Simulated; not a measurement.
# What LDA and CCSD(T) cost for GaSi3H9

GaSi3H9 (SMILES [SiH3][Ga]([SiH3])[SiH3]) has 13 atoms, and is taken here as neutral and with spin multiplicity 1. A run at the CCSD(T)/def2-TZVPP level (300 basis functions) took 4.0 min, on 4 threads of an Arm Neoverse V2. Every run below took under five minutes.

Neighbour distances: Ga–Si 2.42 Å, Si–H 1.49 Å. Single points, run with an electronic-structure code. Each one ran with 4 threads of an Arm Neoverse V2.

| Method | Basis | Energy (hartree) | Correlation energy (hartree) | HOMO–LUMO gap (eV) | Dipole (D) | Wall time | Notes |
| --- | --- | --- | --- | --- | --- | --- | --- |
| LDA | def2-TZVPP (300 functions) | −2792.15645 | – | 2.80 | – | 1.6 s |  |
| BLYP-D4 | def2-TZVPP (300 functions) | −2798.81891 | – | 2.85 | – | 2.6 s |  |
| B97M-V | def2-TZVPP (300 functions) | −2798.16533 | – | 3.20 | – | 11 s |  |
| r²SCAN-D4 | def2-TZVPP (300 functions) | −2798.66185 | – | 3.26 | 0.21 | 5.5 s | also forces |
| HSE06-D4 | def2-TZVPP (300 functions) | −2798.11622 | – | 3.90 | – | 4.6 s |  |
| LC-ωPBE | def2-TZVPP (300 functions) | −2798.23340 | – | 9.16 | – | 3.4 s |  |
| PBE0-D4 | def2-TZVPP (300 functions) | −2798.13836 | – | 4.65 | – | 4.0 s |  |
| B2PLYP | def2-TZVPP (300 functions) | −2798.01258 | – | – | – | 7.0 s | 24 frozen orbitals |
| MP2 | def2-QZVPP (569 functions) | −2796.26131 | −0.88954 | – | – | 29 s | 24 frozen orbitals |
| RPA@PBE | def2-TZVPP (300 functions) | −2796.38359 | −1.15944 | – | – | 6.0 s | 24 frozen orbitals |
| CCSD(T) | def2-TZVPP (300 functions) | −2796.01632 | −0.71122 | – | – | 4.0 min | 24 frozen orbitals |

With matching settings and hardware, B2PLYP/def2-TZVPP took about 4.4 times as long as LDA/def2-TZVPP, RPA@PBE/def2-TZVPP about 3.8 times and CCSD(T)/def2-TZVPP about 150 times. No ratio to LDA/def2-TZVPP is drawn for r²SCAN-D4/def2-TZVPP or MP2/def2-QZVPP, since the runs differ in settings.

The CCSD(T)/def2-TZVPP run was launched with `dft run in.yaml --threads 4 --pin off --events-out ev --progress --plain --max-ram 10444MiB`.

Each time is the wall time of a single run on a host shared with other jobs, which makes it rough. The times of the program are those of a development build of December 2026. Unless noted, its times include a search for a lower state from other starts. Results belong to these settings; their convergence is not shown here.
